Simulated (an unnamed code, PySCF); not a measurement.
# TaSiH4OCl5 at 10 levels of theory: results, times and hardware

TaSiH4OCl5 has 12 atoms, and is taken here as neutral and with spin multiplicity 1.

Neighbour distances include: Ta–Cl 2.28 to 2.70 Å, Ta–Si 3.51 Å, Ta–O 2.01 Å, Si–O 1.70 Å. The geometry comes from a search for a transition state. Single points, computed with the unnamed code. Settings: def2-TZVPP; core potential.

| Method | Energy (hartree) | Dipole (D) | Wall time | Hardware | Notes |
| --- | --- | --- | --- | --- | --- |
| LDA | −2716.37257 | 2.89 | 5.7 s | 8 threads, Intel Xeon Platinum 8259CL (Cascade Lake) | also forces |
| PBE-D4 | −2724.48618 | 2.81 | 6.6 s | 8 threads, Intel Xeon Platinum 8259CL (Cascade Lake) | also forces |
| B97M-V | −2724.92723 | 2.73 | 16 s | 8 threads, Intel Xeon Platinum 8259CL (Cascade Lake) | also forces |
| r²SCAN-D4 | −2725.44113 | 2.91 | 8.7 s | 8 threads, Intel Xeon Platinum 8259CL (Cascade Lake) | also forces |
| B3LYP-D4 | −2725.74378 | 2.90 | 14 s | 8 threads, Intel Xeon Platinum 8259CL (Cascade Lake) | also forces |
| PBE0-D4 | −2724.64434 | 2.95 | 17 s | 8 threads, Intel Xeon Platinum 8259CL (Cascade Lake) | also forces |
| ωB97M-V | −2725.35571 | 2.92 | 27 s | 8 threads, Intel Xeon Platinum 8259CL (Cascade Lake) | also forces |
| PBE-QIDH | −2724.02523 | – | 15 s | 8 threads, Intel Xeon Platinum 8259CL (Cascade Lake) |  |
| MP2 | −2722.18065 | – | 12 s | 8 threads, Intel Xeon Platinum 8259CL (Cascade Lake) |  |
| CCSD(T) | −2722.32385 | – | 28 s | 1 × NVIDIA H100 + 2 threads, AMD EPYC 7R13 (Zen 3) |  |

At the same numerical settings on the same kind of machine, r²SCAN-D4 took about 1.3 times as long as PBE-D4, and ωB97M-V about 4.1 times. No ratio to PBE-D4 is drawn for PBE-QIDH, MP2 or CCSD(T), since the runs differ in hardware or settings.

Neighbour distances include: Ta–Cl 2.28 to 2.70 Å, Ta–Si 3.51 Å, Ta–O 2.01 Å, Si–O 1.70 Å. The geometry comes from a search for a transition state. Single points, computed with PySCF 2.14.0. Settings: def2-TZVPP (395 functions); density fitting; core potential. Each one ran with 4 threads of an Intel Xeon Platinum 8259CL (Cascade Lake).

| Method | Energy (hartree) | HOMO–LUMO gap (eV) | Dipole (D) | Notes |
| --- | --- | --- | --- | --- |
| PBE-D4 | −2724.48630 | 3.30 | 2.82 |  |
| r²SCAN-D4 | −2725.44158 | 3.66 | 2.91 |  |
| PBE0-D4 | −2724.64440 | 5.31 | 2.95 |  |
| PBE-QIDH | −2724.03689 | – | – | 31 frozen orbitals |

The PBE-QIDH (PySCF) run was launched with `python input.py`.

Each time is the wall time of a single run on a host shared with other jobs, which makes it rough. Other jobs may have used the GPU too. The times of the unnamed code are those of a development build of December 2026. Unless noted, its times include a search for a lower state from other starts. Results belong to these settings; their convergence is not shown here.
